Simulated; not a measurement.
# W17MoSe36: results and run times by method

The system is a supercell of composition W17MoSe36 with a charge of +1 per cell. A run at the HSE06 level (54 atoms, 1×1×1 shifted k mesh) finished in 3.6 min, on one NVIDIA H100 GPU and 2 threads of an AMD EPYC 7R13 (Zen 3), building on an earlier run. Every run below took under five minutes.

Cell: 54 atoms, edges of 9.750, 9.750 and 12.826 Å, angles of 90°, 90° and 120°, 19.55 Å³ per atom. Single points with forces, run with an electronic-structure code. Settings: a 1×1×1 shifted k mesh; spin-polarised; total moment held. Each run used one NVIDIA H100 GPU and 2 threads of an AMD EPYC 7R13 (Zen 3).
- PBE (plane waves to 550 eV with PAW (an earlier set)): 10 s; gap 0.04 eV, largest force 0.017 eV/Å, net moment 1.00 μB
- r²SCAN (plane waves to 500 eV with PAW (an earlier set)): 35 s; gap 0.08 eV, largest force 0.384 eV/Å, net moment 1.00 μB
- HSE06 (plane waves to 420 eV with PAW (an earlier set); started from an earlier run; also populations, field gradients and analysis of states): 3.6 min; largest force 0.573 eV/Å

No ratio to PBE is drawn for r²SCAN or HSE06, since the runs differ in settings. At one k point in this cell, the results of HSE06 may be off.

Times are wall-clock times, each measured once on a host shared with other jobs, which makes it rough. Other jobs may have used the GPU too. The program was a development build of December 2026, and later builds may differ in speed. With spin, its times can include a search for a lower state. Gaps lie between the cell's highest filled and lowest empty level on the k mesh. The 1×1×1 mesh is coarse, and a denser one would cost more. The results hold for the settings shown, and need not be converged.
